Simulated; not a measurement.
# Si2N2H5: results and run times by method

Si2N2H5 has 9 atoms, and is taken here as neutral and with spin multiplicity 2. A run at the CCSD(T)/def2-SVP level (89 basis functions) finished in 11 s, on 2 threads of an Arm Neoverse V1. Every run below took under a minute.

Neighbour distances: Si–Si 2.57 Å, Si–N 1.75 to 1.77 Å, Si–H 1.49 to 1.52 Å, N–H 1.01 Å. Single points, run with an electronic-structure code. Settings: unrestricted. Each one ran with 2 threads of an Arm Neoverse V1.
- PBE0 (def2-TZVPD, 205 functions; also forces): 9.3 s; energy −691.22961 hartree, dipole 0.34 D
- MP2 (def2-TZVPP, 216 functions; 12 frozen orbitals): 5.7 s; energy −690.43233 hartree, correlation energy −0.63332 hartree
- CCSD(T) (def2-SVP, 89 functions; 12 frozen orbitals): 11 s; energy −690.00854 hartree, correlation energy −0.56104 hartree

No ratio to PBE0/def2-TZVPD is drawn for MP2/def2-TZVPP or CCSD(T)/def2-SVP, since the runs differ in settings.

Another geometry was used too. Neighbour distances: Si–Si 2.61 Å, Si–N 1.74 to 1.75 Å, Si–H 1.46 to 1.47 Å, N–H 1.00 Å. Single point, computed with an electronic-structure code. Settings: def2-SVP (89 functions); unrestricted; no search from other starts. r²SCAN-D4 took 3.3 s on 2 threads of an Arm Neoverse V1. Result: energy −691.13950 hartree.

The CCSD(T)/def2-SVP run was launched with `dft run input.yaml --threads 2 --pin off --max-ram 4350MiB --events-out events.jsonl --progress --plain --runs-dir runs`.

Each time is the wall time of a single run on a host shared with other jobs, which makes it rough. The program was a development build of December 2026, and later builds may differ in speed. Unless noted, its times include a search for a lower state from other starts. Results belong to these settings; their convergence is not shown here.
